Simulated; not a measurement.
# How long does HSE06 take for B16SnN18?

The system is a supercell of composition B16SnN18 with a charge of −2 per cell. A run at the HSE06 level (35 atoms, 1×1×1 shifted k mesh) took 10 s, on 8 threads of an Intel Xeon Platinum 8375C (Ice Lake), building on an earlier run. Every run below took under a minute.

Cell: 35 atoms, edges of 7.465, 7.465 and 6.495 Å, angles of 90°, 90° and 120°, 8.96 Å³ per atom. Single points with forces, run with an electronic-structure code. Settings: a 1×1×1 shifted k mesh; no spin polarisation. Each one ran with 8 threads of an Intel Xeon Platinum 8375C (Ice Lake).

| Method | Basis | Gap (eV) | Largest force (eV/Å) | Wall time | Notes |
| --- | --- | --- | --- | --- | --- |
| LDA | PAW (an earlier set), 420 eV | 2.57 | 0.463 | 1.5 s |  |
| PBE | PAW (an earlier set), 550 eV | 2.67 | 0.014 | 2.0 s |  |
| r²SCAN | PAW (an earlier set), 500 eV | 3.07 | 0.469 | 2.8 s |  |
| HSE06 | PAW (an earlier set), 420 eV | 3.78 | 0.582 | 10 s | started from an earlier run; also populations and analysis of states |

No ratio to PBE is drawn for r²SCAN or HSE06, since the runs differ in settings. The gap is 1.21 eV wider with HSE06 than with LDA.

The HSE06 run was launched with `dft run input.yaml --threads 8 --pin off --max-ram 18841MiB --backend cpu --events-out ev --progress --plain --runs-dir out`.

Times are wall-clock times, each measured once on a shared host, where other jobs can slow it. The program was a development build of December 2026, and later builds may differ in speed. Gaps lie between the cell's highest filled and lowest empty level on the k mesh. The 1×1×1 mesh is coarse, and a denser one would cost more. The results hold for the settings shown, and need not be converged.
